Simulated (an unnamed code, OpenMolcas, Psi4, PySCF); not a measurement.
C3H6O: results and run times by method

C3H6O (SMILES C=CCO) has 10 atoms, and is taken here as neutral and with spin multiplicity 3, which need not be its ground state. A run at the CCSD(T)/cc-pVDZ level (86 basis functions) needed 83 s in the unnamed code, on 1 thread of an Arm Neoverse V1.

Neighbour distances: C–O 1.42 Å, C–C 1.33 to 1.49 Å, O–H 0.96 Å, C–H 1.08 to 1.10 Å. Single points, computed with the unnamed code. Settings: cc-pVDZ (86 functions); unrestricted. Each run used 1 thread of an Arm Neoverse V1.

Method   Energy (hartree)  Correlation energy (hartree)  Wall time  Notes
PBE      −192.71062        –                             11 s
revPBE   −192.89951        –                             11 s
r²SCAN   −192.85476        –                             20 s
HF       −191.80761        –                             3.9 s
B3LYP    −192.95870        –                             13 s
HSE06    −192.72675        –                             14 s
PBE0     −192.73729        –                             14 s
B2PLYP   −192.74943        –                             16 s       4 frozen orbitals
MP2      −192.35892        −0.55131                      4.5 s      4 frozen orbitals
RPA@PBE  −192.68920        −0.93155                      20 s       4 frozen orbitals
CCSD(T)  −192.42454        −0.61693                      83 s       4 frozen orbitals

No ratio to PBE is drawn for the higher levels, because of different settings or searches for a lower state. MP2 gives 89 % of the correlation energy of CCSD(T).

The geometry is the same as above. Single points, computed with Psi4 1.11. Settings: cc-pVDZ (86 functions); unrestricted.

Method      Energy (hartree)  Correlation energy (hartree)  Dipole (D)  Hardware                                             Notes
PBE         −192.71062        –                             0.92        1 thread, Intel Xeon Platinum 8259CL (Cascade Lake)
r²SCAN      −192.85477        –                             1.27        1 thread, Intel Xeon 6975P-C (Granite Rapids)
HF          −191.80761        –                             1.73        1 thread, AMD EPYC 7R43 (Zen 3)                      also forces
PBE0        −192.73729        –                             1.40        1 thread, Intel Xeon 6975P-C (Granite Rapids)
DSD-PBEP86  −192.55122        –                             –           1 thread, AMD EPYC 7R43 (Zen 3)                      4 frozen orbitals; density fitting for correlation
MP2         −192.35892        −0.55131                      –           1 thread, AMD EPYC 7R43 (Zen 3)                      4 frozen orbitals
MP3         −192.40003        −0.59242                      –           1 thread, AMD EPYC 7R43 (Zen 3)                      4 frozen orbitals
CCSD        −192.40964        −0.60202                      –           1 thread, AMD EPYC 7R43 (Zen 3)                      4 frozen orbitals

MP2 gives 92 % of the correlation energy of CCSD.

The geometry is the same as above. Single points, computed with PySCF 2.14.0. Settings: cc-pVDZ (86 functions); unrestricted. Hardware for each run: 1 thread of an Arm Neoverse V2.

Method   Energy (hartree)  Correlation energy (hartree)  Dipole (D)  Notes
PBE      −192.71062        –                             0.92
r²SCAN   −192.85475        –                             1.27
B3LYP    −192.95870        –                             1.31
B2PLYP   −192.74943        –                             –           4 frozen orbitals
CCSD(T)  −192.42454        −0.61693                      –           4 frozen orbitals

The geometry is the same as above. Single points, computed with OpenMolcas 26.06. Settings: cc-pVDZ (86 functions). Each one ran with 1 thread of an Arm Neoverse V2.

Method   Energy (hartree)  Dipole (D)  Notes
PBE      −192.71062        0.92        unrestricted
r²SCAN   −192.85476        1.27        unrestricted
HF       −191.80761        1.73        unrestricted
B3LYP    −192.95870        1.31        unrestricted
CCSD(T)  −192.42450        –           4 frozen orbitals; restricted open-shell

The CCSD(T) (unnamed code) run was launched with:
    dft run input.yaml --threads 1 --pin off --max-ram 3480MiB --events-out events.jsonl --progress --plain --runs-dir runs

Each time is the wall time of a single run on a host shared with other jobs, which makes it rough. The times of the unnamed code are those of a development build of December 2026. Unless noted, its times include a search for a lower state from other starts. Results belong to these settings; their convergence is not shown here.
